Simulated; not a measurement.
# Timings for C3H10AlB: HF and r²SCAN

C3H10AlB has 15 atoms, and is taken here as neutral and with spin multiplicity 1. A run at the r²SCAN-D4/def2-SVP level (124 basis functions) took 2.4 s, on 2 threads of an Arm Neoverse V2.

Neighbour distances include: Al–C 2.10 to 2.45 Å, Al–B 2.27 Å, C–C 1.55 Å, B–C 1.55 to 1.84 Å. Single points, computed with an electronic-structure code. Each run used 2 threads of an Arm Neoverse V2.

| Method | Basis | Energy (hartree) | Wall time | Notes |
| --- | --- | --- | --- | --- |
| r²SCAN-D4 | def2-SVP (124 functions) | −387.29064 | 2.4 s | no search from other starts |
| HF | STO-3G (39 functions) | −381.40820 | 0.16 s |  |

No ratio is drawn from the two times, since the runs differ in settings.

The r²SCAN-D4/def2-SVP run was launched with `dft run input.yaml --threads 2 --pin off --max-ram 4350MiB --events-out events.jsonl --progress --plain --runs-dir runs`.

Each time is the wall time of a single run on a host shared with other jobs, which makes it rough. The program was a development build of December 2026, and later builds may differ in speed. Unless noted, its times include a search for a lower state from other starts. The results hold for the settings shown, and need not be converged.
